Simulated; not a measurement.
# How long does CCSD(T) take for CH4F2SiSn?

CH4F2SiSn (SMILES [CH3][Sn][SiH](F)F) has 9 atoms, and is taken here as neutral and with spin multiplicity 1. A run at the CCSD(T)/def2-SVP level (106 basis functions) took 8.4 s, on 2 threads of an Intel Xeon 6975P-C (Granite Rapids).

Neighbour distances include: Sn–Si 2.67 Å, Sn–C 2.20 Å, Si–F 1.63 Å, Si–H 1.50 Å. Single points, run with an electronic-structure code. Settings: core potential. Each one ran with 2 threads of an Intel Xeon 6975P-C (Granite Rapids).
- MP2 (def2-TZVPP, 241 functions; 12 frozen orbitals): 5.4 s; energy −742.69514 hartree, correlation energy −1.10357 hartree
- CCSD(T) (def2-SVP, 106 functions; 12 frozen orbitals): 8.4 s; energy −741.92788 hartree, correlation energy −0.75825 hartree

No ratio is drawn from the two times, since the runs differ in settings.

Another geometry was used too. Neighbour distances include: Sn–Si 2.66 Å, Sn–C 2.25 Å, Si–F 1.62 Å, Si–H 1.47 Å. Single point, computed with an electronic-structure code. Settings: def2-SVP (106 functions); no search from other starts; core potential. r²SCAN-D4 took 1.2 s on 2 threads of an Intel Xeon 6975P-C (Granite Rapids). Result: energy −743.74235 hartree, HOMO–LUMO gap 1.73 eV.

The CCSD(T)/def2-SVP run was launched with `dft run input.yaml --threads 2 --pin off --max-ram 4350MiB --events-out events.jsonl --progress --plain --runs-dir runs`.

Each time is the wall time of a single run on a shared host, where other jobs can slow it. The program was a development build of December 2026, and later builds may differ in speed. Unless noted, its times include a search for a lower state from other starts. The results hold for the settings shown, and need not be converged.
